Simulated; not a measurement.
# CH4Cl2GeS at 12 levels of theory: results, times and hardware

CH4Cl2GeS (SMILES [CH3][Ge]([SH])([Cl])[Cl]) has 9 atoms, and is taken here as neutral and with spin multiplicity 1. A run at the CCSD(T)/def2-TZVPP level (261 basis functions) finished in 58 s, on 4 threads of an Intel Xeon 6975P-C (Granite Rapids).

Neighbour distances include: Ge–Cl 2.14 to 2.15 Å, Ge–S 2.21 Å, Ge–C 1.93 Å, S–H 1.34 Å. Single points, computed with an electronic-structure code. Hardware for each run: 4 threads of an Intel Xeon 6975P-C (Granite Rapids).

| Method | Basis | Energy (hartree) | Correlation energy (hartree) | HOMO–LUMO gap (eV) | Dipole (D) | Wall time | Notes |
| --- | --- | --- | --- | --- | --- | --- | --- |
| LDA | def2-TZVPP (261 functions) | −3428.41457 | – | 4.62 | – | 1.0 s |  |
| revPBE-D4 | def2-TZVPP (261 functions) | −3435.90909 | – | 4.82 | – | 1.4 s |  |
| B97M-V | def2-TZVPP (261 functions) | −3435.57728 | – | 5.52 | – | 4.7 s |  |
| r²SCAN-D4 | def2-TZVPP (261 functions) | −3436.18514 | – | 5.33 | 2.90 | 2.9 s | also forces |
| HF | def2-TZVPD (265 functions) | −3432.28904 | – | – | 2.96 | 3.4 s | no search from other starts; also forces |
| HSE06-D4 | def2-TZVPP (261 functions) | −3435.53450 | – | 6.25 | – | 3.0 s |  |
| PBE0-D4 | def2-TZVPP (261 functions) | −3435.55949 | – | 7.02 | – | 2.6 s |  |
| r²SCANh-D4 | def2-TZVPP (261 functions) | −3436.17183 | – | 6.14 | – | 3.8 s |  |
| PBE-QIDH | def2-TZVPP (261 functions) | −3434.96996 | – | – | – | 3.9 s | 25 frozen orbitals |
| MP2 | def2-QZVPP (476 functions) | −3433.67868 | −1.31029 | – | – | 16 s | 25 frozen orbitals |
| RPA@PBE | def2-TZVPP (261 functions) | −3433.80778 | −1.59401 | – | – | 3.1 s | 25 frozen orbitals |
| CCSD(T) | def2-TZVPP (261 functions) | −3433.36959 | −1.08120 | – | – | 58 s | 25 frozen orbitals |

At the same numerical settings on the same kind of machine, PBE-QIDH/def2-TZVPP took about 3.9 times as long as LDA/def2-TZVPP, RPA@PBE/def2-TZVPP about 3.1 times and CCSD(T)/def2-TZVPP about 58 times. No ratio to LDA/def2-TZVPP is drawn for r²SCAN-D4/def2-TZVPP or MP2/def2-QZVPP, since the runs differ in settings.

The CCSD(T)/def2-TZVPP run was launched with `dft run in.yaml --threads 4 --pin off --events-out ev --progress --plain --max-ram 10444MiB`.

Each time is the wall time of a single run on a shared host, where other jobs can slow it. The times of the program are those of a development build of December 2026. Unless noted, its times include a search for a lower state from other starts. The results hold for the settings shown, and need not be converged.
